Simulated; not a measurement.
# TiTl2F6: results and run times by method

The system is a crystal of composition TiTl2F6. A relaxation of cell and atoms at the r²SCAN level (9 atoms, 6×6×6 k mesh) finished in 2.7 min, on 1 thread of an Arm Neoverse V1. Every run below took under five minutes.

Starting cell: 9 atoms, space group P-3m1, edges of 5.919, 5.919 and 4.764 Å, angles of 90°, 90° and 120°, 16.06 Å³ per atom. Relaxations of cell and atoms, computed with an electronic-structure code. Settings: no spin polarisation.
- PBE (plane waves to 420 eV with PAW; 3×3×4 mesh): 46 s on 1 thread of an Arm Neoverse V1; relaxed volume 17.50 Å³/atom, gap 4.18 eV
- PBEsol (plane waves to 420 eV with PAW; 6×6×4 mesh): 19 s on 4 threads of an Arm Neoverse V1; relaxed volume 16.02 Å³/atom, gap 3.85 eV
- r²SCAN (plane waves to 500 eV with PAW; 6×6×6 mesh): 2.7 min on 1 thread of an Arm Neoverse V1; relaxed volume 16.12 Å³/atom, gap 4.12 eV

No ratio to PBE is drawn for r²SCAN, since the runs differ in settings.

The r²SCAN run was launched with `dft run input.yaml --threads 1 --pin off --max-ram 2560MiB --backend cpu --events-out ev --progress --plain --runs-dir out`.

Each time is the wall time of a single run on a host shared with other jobs, which makes it rough. The program was a development build of December 2026, and later builds may differ in speed. Gaps are read on the k mesh, which can miss the band edges. The results hold for the settings shown, and need not be converged.
